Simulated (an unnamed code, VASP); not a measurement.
# Timings for SiS2: PBE, G₀W₀@PBE and more

The system is a crystal of composition SiS2. A run at the G₀W₀@PBE level (6 atoms, 4×4×4 k mesh) took 51 s in the unnamed code, on one NVIDIA H100 GPU and 2 threads of an AMD EPYC 7R13 (Zen 3).

Cell: 6 atoms, space group Ibam, edges of 6.182 Å, angles of 126.5°, 78.9° and 126.6°, 24.57 Å³ per atom. Single points, run with the unnamed code. Settings: no spin polarisation.

| Method | Basis | k mesh | Gap (eV) | Pressure (GPa) | Largest force (eV/Å) | Wall time | Hardware | Notes |
| --- | --- | --- | --- | --- | --- | --- | --- | --- |
| PBE | PAW, 420 eV | 4×4×4 | 2.82 | 2.4 | 0.284 | 5.8 s | 2 threads, Intel Xeon at 2.7 GHz | also forces and stress |
| r²SCAN | PAW, 500 eV | 4×4×4 | 3.22 | 0.5 | 0.010 | 9.0 s | 4 threads, Intel Xeon at 2.7 GHz | also forces and stress |
| HSE06 | PAW, 420 eV | 4×4×4 | 3.95 | 0.6 | 0.154 | 31 s | 1 × NVIDIA H100 + 2 threads, AMD EPYC 7R13 (Zen 3) | also forces, stress and bands on a path |
| PBE0 | PAW, 420 eV | 4×4×4 | 4.69 | 0.5 | 0.172 | 37 s | 1 × NVIDIA H100 + 2 threads, AMD EPYC 7R13 (Zen 3) | also forces, stress and bands on a path |
| PBE0 | PAW, 420 eV | 6×6×6 | 4.70 | 0.5 | 0.173 | 3.7 min | 1 × NVIDIA H100 + 2 threads, AMD EPYC 7R13 (Zen 3) | also forces, stress and bands on a path |
| G₀W₀@HSE06 | PAW, 420 eV | 4×4×4 | 5.12 | – | – | 68 s | 1 × NVIDIA H100 + 2 threads, AMD EPYC 7R13 (Zen 3) | 334 empty bands; screening to 100 eV; contour deformation |
| G₀W₀@PBE | PAW, 420 eV | 4×4×4 | 4.71 | – | – | 51 s | 1 × NVIDIA H100 + 2 threads, AMD EPYC 7R13 (Zen 3) | 742 empty bands; screening to 170 eV; contour deformation |

No ratio to PBE is drawn for the higher levels, since the runs differ in hardware and settings. From PBE to HSE06 the gap goes from 2.82 to 3.95 eV. The 5.12 eV of G₀W₀@HSE06 is a quasiparticle gap; its starting point has 3.95 eV.

The starting cell is the same as above. Relaxations of cell and atoms, run with the unnamed code. Settings: a 6×6×6 k mesh; no spin polarisation. Hardware for each run: 2 threads of an Intel Xeon Platinum 8488C (Sapphire Rapids).

| Method | Basis | Relaxed volume (Å³/atom) | Gap (eV) | Wall time |
| --- | --- | --- | --- | --- |
| PBE | PAW (an earlier set), 420 eV | 33.10 | 3.10 | 45 s |
| r²SCAN | PAW (an earlier set), 500 eV | 26.52 | 3.38 | 55 s |

No ratio is drawn from the two times, since the runs differ in settings.

Another cell: 6 atoms, space group Ibam, edges of 6.194 Å, angles of 127.4°, 77.9° and 127°, 24.34 Å³ per atom. Single points with forces and stress, computed with VASP 6.6.1. Settings: no spin polarisation.

| Method | Basis | k mesh | Gap (eV) | Pressure (GPa) | Largest force (eV/Å) | Hardware | Notes |
| --- | --- | --- | --- | --- | --- | --- | --- |
| PBE | PAW (S, Si), 500 eV | 6×6×6 | 2.80 | 2.2 | 0.167 | 1 MPI rank, Intel Xeon Platinum 8259CL (Cascade Lake) |  |
| r²SCAN | PAW (S, Si), 550 eV | 6×6×6 | 3.19 | 0.3 | 0.116 | 1 MPI rank, Intel Xeon Platinum 8259CL (Cascade Lake) |  |
| PBE0 | PAW (S, Si), 400 eV | 4×4×4 | 4.65 | 0.1 | 0.318 | 4 MPI ranks, Intel Xeon Platinum 8375C (Ice Lake) | also fields on a grid |

Each step of the PBE0 (VASP) run was launched with `mpirun -np 4 vasp_std > vasp.out`.

Each time is the wall time of a single run on a shared host, where other jobs can slow it. Other jobs may have used the GPU too. The times of the unnamed code are those of a development build of December 2026. Gaps are read on the k mesh, which can miss the band edges. The results hold for the settings shown, and need not be converged.
